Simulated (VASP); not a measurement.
# The cost of calculations on Hf3SnS4

The system is a crystal of composition Hf3SnS4. A run at the r²SCAN level (8 atoms, 6×6×10 k mesh) took 17 min in VASP, with 1 MPI rank on an Intel Xeon.

Cell: 8 atoms, space group P-6m2, edges of 7.077, 7.077 and 3.493 Å, angles of 90°, 90° and 120°, 18.94 Å³ per atom. Single points with forces and stress, computed with VASP 6.6.1. Settings: a 6×6×10 k mesh; no spin polarisation. Each run used 1 MPI rank on an Intel Xeon.

| Method | Basis | Gap (eV) | Pressure (GPa) | Largest force (eV/Å) | Wall time | Notes |
| --- | --- | --- | --- | --- | --- | --- |
| PBE | PAW (Hf_pv, S, Sn_d), 500 eV | none | −0.6 | 0.049 | 4.7 min |  |
| r²SCAN | PAW (Hf_pv, S, Sn_d), 550 eV | none | −2.1 | 0.098 | 17 min | also fields on a grid |

No cost ratio is given, since the runs differ in settings. The time of r²SCAN includes a first step with PBE, which took 4.4 min.

Each step of the r²SCAN run was launched with `mpirun -np 1 vasp_std > vasp.out`.

Each time is the wall time of a single run on a host shared with other jobs, which makes it rough. The results hold for the settings shown, and need not be converged.
